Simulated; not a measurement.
C2H5NSi: results and run times by method

C2H5NSi (SMILES C[SiH]1C=N1) has 9 atoms, and is taken here as neutral and with spin multiplicity 1. A run at the CCSD(T)/def2-TZVPP level (205 basis functions) needed 36 s, on 2 threads of an Intel Xeon at 2.6 GHz. Every run below took under a minute.

Neighbour distances include: Si–N 1.79 Å, Si–C 1.78 to 1.85 Å, C–N 1.28 Å, Si–H 1.48 Å. Single points, run with an electronic-structure code. Each one ran with 2 threads of an Intel Xeon at 2.6 GHz.

Method        Basis                       Energy (hartree)  Correlation energy (hartree)  HOMO–LUMO gap (eV)  Dipole (D)  Wall time  Notes
LDA           def2-TZVPP (205 functions)  −421.12764        –                             3.31                –           1.1 s
revPBE-D4     def2-TZVPP (205 functions)  −423.40165        –                             3.47                –           1.8 s
B97M-V        def2-TZVPP (205 functions)  −423.40020        –                             4.05                –           6.0 s
r²SCAN-D4     def2-TZVPP (205 functions)  −423.37457        –                             3.86                2.23        3.5 s      also forces
HF            cc-pVTZ (194 functions)     −422.03686        –                             –                   2.69        2.4 s      also forces
CAM-B3LYP-D4  def2-TZVPP (205 functions)  −423.41701        –                             8.38                –           2.8 s
HSE06-D4      def2-TZVPP (205 functions)  −423.18492        –                             5.02                –           2.6 s
PBE0-D4       def2-TZVPP (205 functions)  −423.19930        –                             5.81                –           2.3 s
PBE-QIDH      def2-TZVPP (205 functions)  −423.08635        –                             –                   –           4.9 s      8 frozen orbitals
MP2           def2-QZVPP (391 functions)  −422.74556        −0.68928                      –                   –           16 s       8 frozen orbitals
RPA@PBE       def2-TZVPP (205 functions)  −423.07143        −1.07564                      –                   –           5.5 s      8 frozen orbitals
CCSD(T)       def2-TZVPP (205 functions)  −422.75056        −0.70971                      –                   –           36 s       8 frozen orbitals

On like hardware and at like settings, PBE-QIDH/def2-TZVPP took about 4.2 times as long as LDA/def2-TZVPP, RPA@PBE/def2-TZVPP about 4.8 times and CCSD(T)/def2-TZVPP about 31 times. No ratio to LDA/def2-TZVPP is drawn for r²SCAN-D4/def2-TZVPP or MP2/def2-QZVPP, since the runs differ in settings.

The CCSD(T)/def2-TZVPP run was launched with:
    dft run in.yaml --threads 2 --pin off --events-out ev --progress --plain --max-ram 4352MiB

Each time is the wall time of a single run on a shared host, where other jobs can slow it. The times of the program are those of a development build of December 2026. Unless noted, its times include a search for a lower state from other starts. The results hold for the settings shown, and need not be converged.
